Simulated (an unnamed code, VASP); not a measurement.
NaTaCl6: results and run times by method

The system is a crystal of composition NaTaCl6. A relaxation of cell and atoms at the r²SCAN+rVV10 level (8 atoms, 4×4×4 k mesh) took 97 s in the unnamed code, on 4 threads of an Arm Neoverse V1.

Starting cell: 8 atoms, space group R-3m, edges of 7.385 Å, angles of 110.6°, 37.08 Å³ per atom. Relaxation of cell and atoms, run with the unnamed code. Settings: plane waves to 500 eV with PAW; a 4×4×4 k mesh; no spin polarisation. r²SCAN+rVV10 took 97 s on 4 threads of an Arm Neoverse V1. Result: relaxed volume 31.99 Å³/atom, gap 3.12 eV.

Another cell: 8 atoms, edges of 7.394, 7.383 and 7.378 Å, angles of 110.5°, 110.6° and 110.6°, 37.08 Å³ per atom. Single point with forces, stress and fields on a grid, run with VASP 6.6.1. Settings: plane waves to 500 eV with PAW (Cl, Na_pv, Ta_pv); a 4×4×4 k mesh; no spin polarisation; PBEsol with 1 MPI rank on an Intel Xeon. Result: gap 2.85 eV, pressure 0.0 GPa, largest force 0.009 eV/Å.

The r²SCAN+rVV10 run was launched with:
    dft run input.yaml --threads 4 --pin off --max-ram 4608MiB --backend cpu --events-out ev --progress --plain --runs-dir out

Times are wall-clock times, each measured once on a host shared with other jobs, which makes it rough. The unnamed code was a development build of December 2026, and later builds may differ in speed. Gaps are read on the k mesh, which can miss the band edges. Results belong to these settings; their convergence is not shown here.
